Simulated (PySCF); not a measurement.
# Timings for C2H5PSi: M06-2X and PBE0

C2H5PSi (SMILES C[SiH2]C#P) has 9 atoms, and is taken here as neutral and with spin multiplicity 1. An NMR calculation at the PBE0/pcSseg-1 level (107 basis functions) finished in 6.4 s in PySCF, on 1 thread of an Arm Neoverse V2.

Neighbour distances: C–P 1.56 Å, Si–C 1.85 to 1.90 Å, Si–H 1.47 Å, C–H 1.09 Å. NMR calculation with field gradients, computed with PySCF 2.14.0 (with in-house routines). Settings: pcSseg-1 (107 functions); density fitting. PBE0 took 6.4 s on 1 thread of an Arm Neoverse V2. Result: mean C shielding 83.7 ppm, mean H shielding 29.71 ppm, HOMO–LUMO gap 6.19 eV.

Neighbour distances: C–P 1.56 Å, Si–C 1.85 to 1.90 Å, Si–H 1.47 Å, C–H 1.09 Å. Single point, run with PySCF 2.14.0 (with in-house routines). Settings: def2-TZVP (166 functions); density fitting. M06-2X took 16 s on 1 thread of an Intel Xeon at 2.7 GHz. Result: energy −709.99765 hartree, HOMO–LUMO gap 8.03 eV, dipole 0.73 D.

Each time is the wall time of a single run on a host shared with other jobs, which makes it rough. The results hold for the settings shown, and need not be converged.
